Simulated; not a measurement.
# The cost of calculations on CH4GaInSi

CH4GaInSi has 8 atoms, and is taken here as neutral and with spin multiplicity 1. A run at the r²SCAN-D4/def2-SVP level (110 basis functions) took 1.7 s, on 2 threads of an Intel Xeon Platinum 8375C (Ice Lake). Every run below took under ten seconds.

Neighbour distances include: In–Ga 2.82 Å, Ga–Si 2.63 Å, Ga–C 2.00 Å, Si–C 1.76 Å. Single points, run with an electronic-structure code. Each one ran with 2 threads of an Intel Xeon Platinum 8375C (Ice Lake).

| Method | Basis | Energy (hartree) | HOMO–LUMO gap (eV) | Wall time | Notes |
| --- | --- | --- | --- | --- | --- |
| r²SCAN-D4 | def2-SVP (110 functions) | −2444.54940 | 2.47 | 1.7 s | no search from other starts; core potential |
| HF | STO-3G (63 functions) | −7908.89299 | – | 0.82 s |  |

No cost ratio is given, since the runs differ in settings.

The r²SCAN-D4/def2-SVP run was launched with `dft run input.yaml --threads 2 --pin off --max-ram 4350MiB --events-out events.jsonl --progress --plain --runs-dir runs`.

Each time is the wall time of a single run on a shared host, where other jobs can slow it. The times of the program are those of a development build of December 2026. Unless noted, its times include a search for a lower state from other starts. The results hold for the settings shown, and need not be converged.
